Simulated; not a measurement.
# CGe2 at 13 levels of theory: results, times and hardware

CGe2 has 3 atoms, and is taken here with a charge of +1 and with spin multiplicity 2. A run at the CCSDT(Q)/cc-pVDZ level (68 basis functions) took 1.9 min, on 1 thread of an Arm Neoverse V1. Every run below took under five minutes.

Neighbour distances: Ge–C 1.85 Å. Single points, computed with an electronic-structure code.

| Method | Basis | Energy (hartree) | Correlation energy (hartree) | Wall time | Hardware | Notes |
| --- | --- | --- | --- | --- | --- | --- |
| PBE | cc-pVDZ (68 functions) | −4190.99177 | – | 25 s | 1 thread, Arm Neoverse V1 | unrestricted |
| r²SCAN | cc-pVDZ (68 functions) | −4191.60950 | – | 62 s | 1 thread, Arm Neoverse V1 | unrestricted |
| HF | cc-pVDZ (68 functions) | −4188.19882 | – | 15 s | 1 thread, Arm Neoverse V1 | unrestricted |
| HSE06 | cc-pVDZ (68 functions) | −4191.08969 | – | 20 s | 1 thread, Arm Neoverse V1 | unrestricted |
| PBE0 | cc-pVDZ (68 functions) | −4191.08985 | – | 16 s | 1 thread, Arm Neoverse V1 | unrestricted |
| ωB97M-V | cc-pVDZ (68 functions) | −4191.43125 | – | 42 s | 1 thread, Arm Neoverse V1 | unrestricted |
| B2PLYP | cc-pVDZ (68 functions) | −4190.79967 | – | 22 s | 1 thread, Arm Neoverse V1 | 29 frozen orbitals; unrestricted |
| MP2 | cc-pVDZ (68 functions) | −4188.45216 | −0.25333 | 26 s | 1 thread, Arm Neoverse V1 | 19 frozen orbitals; unrestricted |
| RPA@PBE | cc-pVDZ (68 functions) | −4188.56280 | −0.40875 | 32 s | 1 thread, Arm Neoverse V1 | 29 frozen orbitals; unrestricted |
| MRCISD+Q(9,9) | cc-pVDZ (68 functions) | −4188.46404 | – | 1.9 min | 1 thread, Arm Neoverse V1 | frozen core; restricted open-shell |
| CCSD(T) | cc-pVDZ (68 functions) | −4188.46405 | −0.26523 | 75 s | 1 thread, Arm Neoverse V1 | 29 frozen orbitals; unrestricted |
| CCSD(T) | cc-pVTZ (116 functions) | −4188.65895 | −0.31065 | 19 s | 1 × NVIDIA H100 + 2 threads, AMD EPYC 7R13 (Zen 3) | 29 frozen orbitals; unrestricted; also forces |
| CCSDT | cc-pVDZ (68 functions) | −4222.71394 | −0.26724 | 1.8 min | 1 thread, Arm Neoverse V1 | 29 frozen orbitals; unrestricted; scalar-relativistic |
| CCSDT(Q) | cc-pVDZ (68 functions) | −4188.46710 | −0.26827 | 1.9 min | 1 thread, Arm Neoverse V1 | 29 frozen orbitals; unrestricted |

No ratio to PBE/cc-pVDZ is drawn for the higher levels, because of different hardware or settings or searches for a lower state. CCSDT(Q)/cc-pVDZ lies 3.05 millihartree below CCSD(T)/cc-pVDZ.

The CCSDT(Q)/cc-pVDZ run was launched with `dft run in.yaml --threads 1 --pin off --events-out ev --progress --plain --max-ram 2393MiB`.

Times are wall-clock times, each measured once on a host shared with other jobs, which makes it rough. Other jobs may have used the GPU too. The times of the program are those of a development build of December 2026. Unless noted, its times include a search for a lower state from other starts. Results belong to these settings; their convergence is not shown here.
